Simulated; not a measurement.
The cost of calculations on CH2ClGeSi

CH2ClGeSi (SMILES [SiH][CH][Ge][Cl]) has 6 atoms, and is taken here as neutral and with spin multiplicity 2. A run at the r²SCAN-D4/def2-SVP level (92 basis functions) finished in 3.3 s, on 2 threads of an Intel Xeon at 2.7 GHz. Every run below took under ten seconds.

Neighbour distances include: Ge–Cl 2.20 Å, Ge–C 1.97 Å, Si–C 1.79 Å, Si–H 1.48 Å. Single points, computed with an electronic-structure code. Settings: unrestricted. Each one ran with 2 threads of an Intel Xeon at 2.7 GHz.

Method     Basis                    Energy (hartree)  Wall time  Notes
r²SCAN-D4  def2-SVP (92 functions)  −2865.32400       3.3 s      no search from other starts
HF         STO-3G (43 functions)    −2830.41403       1.6 s

No cost ratio is given, since the runs differ in settings. ⟨S²⟩ of the unrestricted determinant reaches 1.21, against 0.75 for a pure spin state.

The r²SCAN-D4/def2-SVP run was launched with:
    dft run input.yaml --threads 2 --pin off --max-ram 4350MiB --events-out events.jsonl --progress --plain --runs-dir runs

Each time is the wall time of a single run on a host shared with other jobs, which makes it rough. The times of the program are those of a development build of December 2026. Unless noted, its times include a search for a lower state from other starts. The results hold for the settings shown, and need not be converged.
